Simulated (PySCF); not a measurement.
# What KT3 and PBE0 cost for C5H3NS2

C5H3NS2 (SMILES N#CSc1ccsc1) has 11 atoms, and is taken here as neutral and with spin multiplicity 1. An NMR calculation at the PBE0/pcSseg-2 level (344 basis functions) took 59 s in PySCF, on 1 thread of an Arm Neoverse V1. Every run below took under five minutes.

Neighbour distances: C–S 1.69 to 1.76 Å, C–N 1.16 Å, C–C 1.36 to 1.42 Å, C–H 1.08 Å. NMR calculations, computed with PySCF 2.14.0 (with in-house routines). Settings: pcSseg-2 (344 functions); density fitting. Each run used 1 thread of an Arm Neoverse V1.
- KT3: 77 s; mean C shielding 61.5 ppm, mean H shielding 24.20 ppm, HOMO–LUMO gap 4.28 eV
- B97-2: 56 s; mean C shielding 53.8 ppm, mean H shielding 24.06 ppm, HOMO–LUMO gap 5.87 eV
- PBE0 (also field gradients): 59 s; mean C shielding 51.6 ppm, mean H shielding 23.89 ppm, HOMO–LUMO gap 6.15 eV
- ωB97X-D: 73 s; mean C shielding 49.4 ppm, mean H shielding 23.97 ppm, HOMO–LUMO gap 9.65 eV

With matching settings and hardware, ωB97X-D took about as long as KT3. No ratio to KT3 is drawn for PBE0, since the runs differ in settings.

Times are wall-clock times, each measured once on a shared host, where other jobs can slow it. Results belong to these settings; their convergence is not shown here.
